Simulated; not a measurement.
# The cost of calculations on Si12SO23

The system is a supercell of composition Si12SO23. A run at the HSE06 level (36 atoms, 1×1×1 shifted k mesh) took 26 s, on 8 threads of an Arm Neoverse V1, building on an earlier run. Every run below took under a minute.

Cell: 36 atoms, edges of 7.454, 7.454 and 10.042 Å, angles of 70.3°, 70.3° and 71.4°, 13.36 Å³ per atom. Single points with forces, computed with an electronic-structure code. Settings: a 1×1×1 shifted k mesh; no spin polarisation. Each one ran with 8 threads of an Arm Neoverse V1.

| Method | Basis | Gap (eV) | Largest force (eV/Å) | Wall time | Notes |
| --- | --- | --- | --- | --- | --- |
| LDA | PAW (an earlier set), 420 eV | 4.82 | 0.420 | 3.0 s |  |
| PBE | PAW (an earlier set), 550 eV | 5.10 | 0.024 | 4.9 s |  |
| r²SCAN | PAW (an earlier set), 500 eV | 5.68 | 0.360 | 6.5 s |  |
| HSE06 | PAW (an earlier set), 420 eV | 6.57 | 0.433 | 26 s | started from an earlier run; also populations and analysis of states |

No ratio to PBE is drawn for r²SCAN or HSE06, since the runs differ in settings. The gap is 1.75 eV wider with HSE06 than with LDA.

The HSE06 run was launched with `dft run input.yaml --threads 8 --pin off --max-ram 18841MiB --backend cpu --events-out ev --progress --plain --runs-dir out`.

Times are wall-clock times, each measured once on a host shared with other jobs, which makes it rough. The program was a development build of December 2026, and later builds may differ in speed. Gaps lie between the cell's highest filled and lowest empty level on the k mesh. The 1×1×1 mesh is coarse, and a denser one would cost more. The results hold for the settings shown, and need not be converged.
